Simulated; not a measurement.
# What PBE and r²SCAN cost for MoP2

The system is a crystal of composition MoP2. A relaxation of cell and atoms at the r²SCAN level (6 atoms, 12×12×8 k mesh) took 4.5 min, on 1 thread of an AMD EPYC 7R43 (Zen 3). Every run below took under ten minutes.

Starting cell: 6 atoms, space group Cmc2_1, edges of 5.818, 5.818 and 4.994 Å, angles of 90°, 90° and 148.4°, 14.74 Å³ per atom. Relaxations of cell and atoms, run with an electronic-structure code. Settings: a 12×12×8 k mesh; no spin polarisation. Each one ran with 1 thread of an AMD EPYC 7R43 (Zen 3).

| Method | Basis | Relaxed volume (Å³/atom) | Gap (eV) | Wall time |
| --- | --- | --- | --- | --- |
| PBE | PAW, 420 eV | 14.81 | none | 3.4 min |
| PBEsol | PAW, 420 eV | 14.36 | none | 5.4 min |
| r²SCAN | PAW, 500 eV | 14.76 | none | 4.5 min |

No ratio to PBE is drawn for r²SCAN, since the runs differ in settings.

The r²SCAN run was launched with `dft run input.yaml --threads 1 --pin off --max-ram 2560MiB --backend cpu --events-out ev --progress --plain --runs-dir out`.

Times are wall-clock times, each measured once on a host shared with other jobs, which makes it rough. The program was a development build of December 2026, and later builds may differ in speed. Results belong to these settings; their convergence is not shown here.
